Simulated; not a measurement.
# Timings for C2H6AlOSb: BLYP, CCSD(T) and more

C2H6AlOSb (SMILES [CH3][Al]1[O][Sb]1[CH3]) has 11 atoms, and is taken here as neutral and with spin multiplicity 1. A run at the CCSD(T)/def2-TZVPP level (269 basis functions) finished in 5.4 min, on 4 threads of an Arm Neoverse V1. Every run below took under ten minutes.

Neighbour distances include: Al–Sb 2.53 Å, Sb–O 2.08 Å, C–Sb 2.17 Å, Al–O 1.70 Å. Single points, computed with an electronic-structure code. Settings: core potential. Each one ran with 4 threads of an Arm Neoverse V1.

| Method | Basis | Energy (hartree) | Correlation energy (hartree) | HOMO–LUMO gap (eV) | Dipole (D) | Wall time | Notes |
| --- | --- | --- | --- | --- | --- | --- | --- |
| BLYP-D4 | def2-TZVPP (269 functions) | −637.76870 | – | 2.38 | – | 2.5 s |  |
| revPBE-D4 | def2-TZVPP (269 functions) | −637.81945 | – | 2.46 | – | 2.5 s |  |
| B97M-V | def2-TZVPP (269 functions) | −637.76683 | – | 2.75 | – | 11 s |  |
| r²SCAN-D4 | def2-TZVPP (269 functions) | −637.83315 | – | 2.78 | 2.45 | 6.0 s | also forces |
| HSE06-D4 | def2-TZVPP (269 functions) | −637.54951 | – | 3.35 | – | 4.3 s |  |
| LC-ωPBE | def2-TZVPP (269 functions) | −637.69111 | – | 8.38 | – | 3.3 s |  |
| PBE0-D4 | def2-TZVPP (269 functions) | −637.56584 | – | 4.09 | – | 3.8 s |  |
| B2PLYP | def2-TZVPP (269 functions) | −637.39967 | – | – | – | 7.5 s | 12 frozen orbitals |
| MP2 | def2-QZVPP (503 functions) | −636.69315 | −1.30631 | – | – | 33 s | 12 frozen orbitals |
| RPA@PBE | def2-TZVPP (269 functions) | −636.87809 | −1.57469 | – | – | 7.5 s | 12 frozen orbitals |
| CCSD(T) | def2-TZVPP (269 functions) | −636.44826 | −1.07827 | – | – | 5.4 min | 12 frozen orbitals |

At the same numerical settings on the same kind of machine, B2PLYP/def2-TZVPP took about 3.0 times as long as BLYP-D4/def2-TZVPP, RPA@PBE/def2-TZVPP about 3.0 times and CCSD(T)/def2-TZVPP about 130 times. No ratio to BLYP-D4/def2-TZVPP is drawn for r²SCAN-D4/def2-TZVPP or MP2/def2-QZVPP, since the runs differ in settings.

The CCSD(T)/def2-TZVPP run was launched with `dft run in.yaml --threads 4 --pin off --events-out ev --progress --plain --max-ram 10444MiB`.

Each time is the wall time of a single run on a host shared with other jobs, which makes it rough. The times of the program are those of a development build of December 2026. Unless noted, its times include a search for a lower state from other starts. Results belong to these settings; their convergence is not shown here.
